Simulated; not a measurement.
Timings for CaTiO3: PBEsol and HSE06

The system is a periodic cell of composition CaTiO3. A run at the HSE06 level (40 atoms, 1×1×1 k mesh) finished in 36 s, on one NVIDIA H100 GPU and 2 threads of an AMD EPYC 7R13 (Zen 3).

Cell: 40 atoms, edges of 7.608 Å, angles of 90°, 11.01 Å³ per atom. Single point with forces, populations and analysis of states, run with an electronic-structure code. Settings: plane waves to 420 eV with PAW; a 1×1×1 k mesh; no spin polarisation. HSE06 took 36 s on one NVIDIA H100 GPU and 2 threads of an AMD EPYC 7R13 (Zen 3). Result: gap 3.66 eV, largest force 0.160 eV/Å.

Starting cell: 40 atoms, edges of 7.689 Å, angles of 90°, 11.36 Å³ per atom. Relaxation of the atoms and part of the cell, run with an electronic-structure code. Further output: populations. Settings: plane waves to 420 eV with PAW; a 1×1×1 shifted k mesh; no spin polarisation; symmetry off. PBEsol took 44 s on one NVIDIA H100 GPU and 2 threads of an AMD EPYC 7R13 (Zen 3). Result: relaxed volume 11.01 Å³/atom, gap 3.03 eV.

The HSE06 run was launched with:
    dft run in.yaml --threads 2 --pin off --max-ram 30400MiB --runs-dir r --events-out ev --progress --plain --backend cuda --devices 0, --max-vram 18GiB

Times are wall-clock times, each measured once on a shared host, where other jobs can slow it. Other jobs may have used the GPU too. The times of the program are those of a development build of December 2026. Gaps are read on the k mesh, which can miss the band edges. The 1×1×1 mesh is coarse, and a denser one would cost more. Results belong to these settings; their convergence is not shown here.
